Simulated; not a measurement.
# SnSiNH4F: results and run times by method

SnSiNH4F (SMILES N[SiH](F)[SnH]) has 8 atoms, and is taken here as neutral and with spin multiplicity 1. A run at the r²SCAN-D4/def2-SVP level (92 basis functions) took 1.4 s, on 1 thread of an Intel Xeon 6975P-C (Granite Rapids).

Neighbour distances include: Sn–Si 2.62 Å, Si–F 1.64 Å, Si–N 1.72 Å, Sn–H 1.80 Å. Single points, computed with an electronic-structure code. Hardware for each run: 1 thread of an Intel Xeon 6975P-C (Granite Rapids).
- r²SCAN-D4 (def2-SVP, 92 functions; no search from other starts; core potential): 1.4 s; energy −660.61044 hartree, HOMO–LUMO gap 1.79 eV
- HF (STO-3G, 50 functions): 0.59 s; energy −6402.98898 hartree

No ratio is drawn from the two times, since the runs differ in settings.

The r²SCAN-D4/def2-SVP run was launched with `dft run input.yaml --threads 1 --pin off --max-ram 2610MiB --events-out events.jsonl --progress --plain --runs-dir runs`.

Times are wall-clock times, each measured once on a host shared with other jobs, which makes it rough. The program was a development build of December 2026, and later builds may differ in speed. Unless noted, its times include a search for a lower state from other starts. Results belong to these settings; their convergence is not shown here.
